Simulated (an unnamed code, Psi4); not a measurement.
How long does CCSD(T) take for CF3?

CF3 has 4 atoms, and is taken here as neutral and with spin multiplicity 2. A run at the CCSD(T)/def2-TZVP level (120 basis functions) took 3.8 s in the unnamed code, on one NVIDIA H100 GPU and 2 threads of an AMD EPYC 7R13 (Zen 3).

Neighbour distances: C–F 1.23 Å. Single points, computed with the unnamed code. Settings: unrestricted.

Method    Basis                     Energy (hartree)  Correlation energy (hartree)  Wall time  Hardware                   Notes
PBE       def2-SVPD (89 functions)  −336.94398        –                             6.0 s      1 thread, Arm Neoverse V1
SVWN5     def2-SVPD (89 functions)  −335.05007        –                             3.9 s      1 thread, Arm Neoverse V1
r²SCAN    def2-SVPD (89 functions)  −337.11760        –                             13 s       1 thread, Arm Neoverse V1
HF        def2-SVPD (89 functions)  −335.81515        –                             2.6 s      1 thread, Arm Neoverse V1
B3LYP     def2-SVPD (89 functions)  −337.26286        –                             7.2 s      1 thread, Arm Neoverse V1
HSE06     def2-SVPD (89 functions)  −336.93016        –                             8.4 s      1 thread, Arm Neoverse V1
ωB97M-V   def2-SVPD (89 functions)  −337.17839        –                             60 s       1 thread, Arm Neoverse V1
PBE-QIDH  def2-SVPD (89 functions)  −336.82096        –                             8.7 s      1 thread, Arm Neoverse V1  4 frozen orbitals
MP2       def2-SVPD (89 functions)  −336.49044        −0.67529                      3.0 s      1 thread, Arm Neoverse V1  4 frozen orbitals
RPA@PBE   def2-SVPD (89 functions)  −336.77216        −0.99564                      11 s       1 thread, Arm Neoverse V1  4 frozen orbitals
CCSD(T)   def2-SVPD (89 functions)  −336.51953        −0.70439                      87 s       1 thread, Arm Neoverse V1  4 frozen orbitals
CCSDT     STO-3G (20 functions)     −331.49337        −0.10155                      0.84 s     1 thread, Arm Neoverse V2  4 frozen orbitals
CCSDT(Q)  STO-3G (20 functions)     −331.49338        −0.10155                      1.8 s      1 thread, Arm Neoverse V2  4 frozen orbitals
full CI   STO-3G (20 functions)     −331.49333        –                             5.4 s      1 thread, Arm Neoverse V2  4 frozen orbitals

No ratio to PBE/def2-SVPD is drawn for the higher levels, because of different hardware or settings or searches for a lower state. MP2/def2-SVPD gives 96 % of the correlation energy of CCSD(T)/def2-SVPD.

Another geometry was used too. Neighbour distances: C–F 1.31 Å. Single points, computed with the unnamed code. Settings: unrestricted.

Method   Basis                      Energy (hartree)  Dipole (D)  Wall time  Hardware                                            Notes
PBE      def2-SVP (56 functions)    −336.98397        –           1.1 s      1 thread, Arm Neoverse V2
PBE0-D4  def2-QZVPP                 −337.41116        0.26        2.8 s      1 × NVIDIA H100 + 2 threads, AMD EPYC 7R13 (Zen 3)  also forces
MP2      def2-QZVPP                 −337.25161        –           2.0 s      1 × NVIDIA H100 + 2 threads, AMD EPYC 7R13 (Zen 3)
CCSD(T)  def2-TZVP (120 functions)  −337.18735        –           3.8 s      1 × NVIDIA H100 + 2 threads, AMD EPYC 7R13 (Zen 3)

No ratio to PBE/def2-SVP is drawn for PBE0-D4/def2-QZVPP, MP2/def2-QZVPP or CCSD(T)/def2-TZVP, since the runs differ in hardware and settings.

Neighbour distances at the start: C–F 1.31 Å. Geometry optimisations, run with the unnamed code. Settings: def2-TZVPP (124 functions); unrestricted. Hardware for each run: 2 threads of an Intel Xeon at 2.7 GHz.

Method     Energy (hartree)  Correlation energy (hartree)  Dipole (D)  Wall time  Notes
PBE-D4     −337.39846        –                             0.15        15 s
r²SCAN-D4  −337.58105        –                             0.26        20 s
B3LYP-D4   −337.71886        –                             0.26        18 s
B2PLYP     −337.52920        –                             –           43 s       4 frozen orbitals
MP2        −337.15515        −0.87128                      –           22 s       4 frozen orbitals

No ratio to PBE-D4 is drawn for the higher levels, because of different settings or possibly different numbers of steps.

Neighbour distances: C–F 1.23 Å. Single points, run with Psi4 1.11. Settings: def2-SVPD (89 functions); unrestricted.

Method      Energy (hartree)  Correlation energy (hartree)  Notes
revPBE      −337.15347        –
r²SCAN      −337.11761        –                             also forces
HF          −335.81515        –                             also forces
ωB97M-V     −337.17839        –
DSD-PBEP86  −336.71079        –                             4 frozen orbitals; density fitting for correlation
MP2         −336.49044        −0.67529                      4 frozen orbitals
MP3         −336.49471        −0.67956                      4 frozen orbitals
CCSD        −336.50448        −0.68934                      4 frozen orbitals

MP2 gives 98 % of the correlation energy of CCSD.

The CCSD/def2-SVPD run was launched with:
    psi4 -n 1 cf3.inp cf3.out

Each time is the wall time of a single run on a host shared with other jobs, which makes it rough. Other jobs may have used the GPU too. The times of the unnamed code are those of a development build of December 2026. Unless noted, its times include a search for a lower state from other starts. Results belong to these settings; their convergence is not shown here.
